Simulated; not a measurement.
# How long does r²SCAN take for C3H11NSSi2?

C3H11NSSi2 (SMILES C=C(C)S[SiH2]N[SiH3]) has 18 atoms, and is taken here as neutral and with spin multiplicity 1. A run at the r²SCAN-D4/def2-SVP level (165 basis functions) needed 3.3 s, on 4 threads of an Arm Neoverse V1. Every run below took under ten seconds.

Neighbour distances include: Si–S 2.14 Å, C–S 1.79 Å, Si–N 1.72 to 1.73 Å, C–C 1.32 to 1.49 Å. Single points, run with an electronic-structure code. Each one ran with 4 threads of an Arm Neoverse V1.

| Method | Basis | Energy (hartree) | Wall time | Notes |
| --- | --- | --- | --- | --- |
| r²SCAN-D4 | def2-SVP (165 functions) | −1152.28311 | 3.3 s | no search from other starts |
| HF | STO-3G (58 functions) | −1136.77199 | 0.28 s |  |

No cost ratio is given, since the runs differ in settings.

The r²SCAN-D4/def2-SVP run was launched with `dft run input.yaml --threads 4 --pin off --max-ram 7830MiB --events-out events.jsonl --progress --plain --runs-dir runs`.

Each time is the wall time of a single run on a host shared with other jobs, which makes it rough. The times of the program are those of a development build of December 2026. Unless noted, its times include a search for a lower state from other starts. The results hold for the settings shown, and need not be converged.
